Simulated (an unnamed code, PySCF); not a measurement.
# Timings for C4H5BrCl2: r²SCAN and more

C4H5BrCl2 (SMILES ClC(Cl)(Br)C1CC1) has 12 atoms, and is taken here as neutral and with spin multiplicity 1.

Neighbour distances: C–Br 1.96 Å, C–Cl 1.79 Å, C–C 1.49 to 1.50 Å, C–H 1.08 Å. Single points, computed with the unnamed code. Each run used 4 threads of an Arm Neoverse V2.
- r²SCAN-D4 (def2-SVP, 149 functions; no search from other starts): 2.5 s; energy −3649.08194 hartree
- HF (STO-3G, 61 functions): 0.30 s; energy −3606.31614 hartree

No ratio is drawn from the two times, since the runs differ in settings.

Neighbour distances: C–Br 1.96 Å, C–Cl 1.79 Å, C–C 1.49 to 1.50 Å, C–H 1.08 Å. NMR calculation, computed with PySCF 2.14.0 (with in-house routines). Settings: pcSseg-1 (182 functions); density fitting; PBE0. Result: mean C shielding 139.2 ppm, mean H shielding 30.47 ppm, HOMO–LUMO gap 7.03 eV.

The r²SCAN-D4/def2-SVP run was launched with `dft run input.yaml --threads 4 --pin off --max-ram 7830MiB --events-out events.jsonl --progress --plain --runs-dir runs`.

Each time is the wall time of a single run on a host shared with other jobs, which makes it rough. The unnamed code was a development build of December 2026, and later builds may differ in speed. Unless noted, its times include a search for a lower state from other starts. The results hold for the settings shown, and need not be converged.
